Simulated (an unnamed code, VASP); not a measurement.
# How long does r²SCAN take for NaSn2P3O12?

The system is a periodic cell of composition NaSn2P3O12. A run at the r²SCAN level (36 atoms, 3×3×3 k mesh) took 57 s in the unnamed code, on 1 thread of an Intel Xeon 6975P-C (Granite Rapids).

Cell: 36 atoms, space group R-3c, edges of 9.058 Å, angles of 57.8°, 13.86 Å³ per atom. Single points with forces, stress, populations and field gradients, run with the unnamed code. Settings: a 3×3×3 k mesh; no spin polarisation. Each run used 1 thread of an Intel Xeon 6975P-C (Granite Rapids).
- PBE (plane waves to 420 eV with PAW): 32 s; gap 2.96 eV, pressure 0.4 GPa, largest force 0.134 eV/Å
- r²SCAN (plane waves to 500 eV with PAW): 57 s; gap 3.67 eV, pressure −5.3 GPa, largest force 0.352 eV/Å

No ratio is drawn from the two times, since the runs differ in settings.

The cell is the same as above. Single point with forces, stress and field gradients, run with VASP 6.6.1. Settings: plane waves to 580 eV with PAW (Na_pv, O, P, Sn_d); a 3×3×3 k mesh; no spin polarisation; r²SCAN on one NVIDIA H100 GPU and 4 MPI ranks on an AMD EPYC 7R13 (Zen 3). Result: gap 3.69 eV, pressure −6.0 GPa, largest force 0.488 eV/Å.

The r²SCAN (unnamed code) run was launched with `dft run input.yaml --threads 1 --pin off --max-ram 2560MiB --backend cpu --events-out ev --progress --plain --runs-dir out`.

Each time is the wall time of a single run on a host shared with other jobs, which makes it rough. The unnamed code was a development build of December 2026, and later builds may differ in speed. Gaps are read on the k mesh, which can miss the band edges. The results hold for the settings shown, and need not be converged.
